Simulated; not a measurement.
# C2H5AlFGa at 11 levels of theory: results, times and hardware

C2H5AlFGa (SMILES C=[C](F)[GaH][AlH2]) has 10 atoms, and is taken here as neutral and with spin multiplicity 1. A run at the CCSD(T)/def2-TZVPP level (253 basis functions) finished in 3.9 min, on 4 threads of an Arm Neoverse V1. Every run below took under five minutes.

Neighbour distances include: Ga–Al 2.51 Å, Ga–C 1.98 Å, C–F 1.36 Å, C–C 1.33 Å. Single points, computed with an electronic-structure code. Each run used 4 threads of an Arm Neoverse V1.

| Method | Basis | Energy (hartree) | Correlation energy (hartree) | HOMO–LUMO gap (eV) | Dipole (D) | Wall time | Notes |
| --- | --- | --- | --- | --- | --- | --- | --- |
| LDA | def2-TZVPP (253 functions) | −2340.90322 | – | 2.97 | – | 2.2 s |  |
| BLYP-D4 | def2-TZVPP (253 functions) | −2346.41495 | – | 3.08 | – | 3.4 s |  |
| B97M-V | def2-TZVPP (253 functions) | −2345.91325 | – | 3.44 | – | 13 s |  |
| r²SCAN-D4 | def2-TZVPP (253 functions) | −2346.23969 | – | 3.50 | 1.04 | 7.5 s | also forces |
| CAM-B3LYP-D4 | def2-TZVPP (253 functions) | −2346.42993 | – | 7.12 | – | 6.5 s |  |
| HSE06-D4 | def2-TZVPP (253 functions) | −2345.79521 | – | 4.17 | – | 5.5 s |  |
| PBE0-D4 | def2-TZVPP (253 functions) | −2345.81104 | – | 4.93 | – | 5.5 s |  |
| PBE-QIDH | def2-TZVPP (253 functions) | −2345.35003 | – | – | – | 9.0 s | 17 frozen orbitals |
| MP2 | def2-QZVPP (480 functions) | −2344.49966 | −1.16670 | – | – | 39 s | 17 frozen orbitals |
| RPA@PBE | def2-TZVPP (253 functions) | −2344.62078 | −1.42300 | – | – | 9.1 s | 17 frozen orbitals |
| CCSD(T) | def2-TZVPP (253 functions) | −2344.21729 | −0.93928 | – | – | 3.9 min | 17 frozen orbitals |

With matching settings and hardware, PBE-QIDH/def2-TZVPP took about 4.2 times as long as LDA/def2-TZVPP, RPA@PBE/def2-TZVPP about 4.2 times and CCSD(T)/def2-TZVPP about 110 times. No ratio to LDA/def2-TZVPP is drawn for r²SCAN-D4/def2-TZVPP or MP2/def2-QZVPP, since the runs differ in settings.

The CCSD(T)/def2-TZVPP run was launched with `dft run in.yaml --threads 4 --pin off --events-out ev --progress --plain --max-ram 10444MiB`.

Each time is the wall time of a single run on a host shared with other jobs, which makes it rough. The times of the program are those of a development build of December 2026. Unless noted, its times include a search for a lower state from other starts. The results hold for the settings shown, and need not be converged.
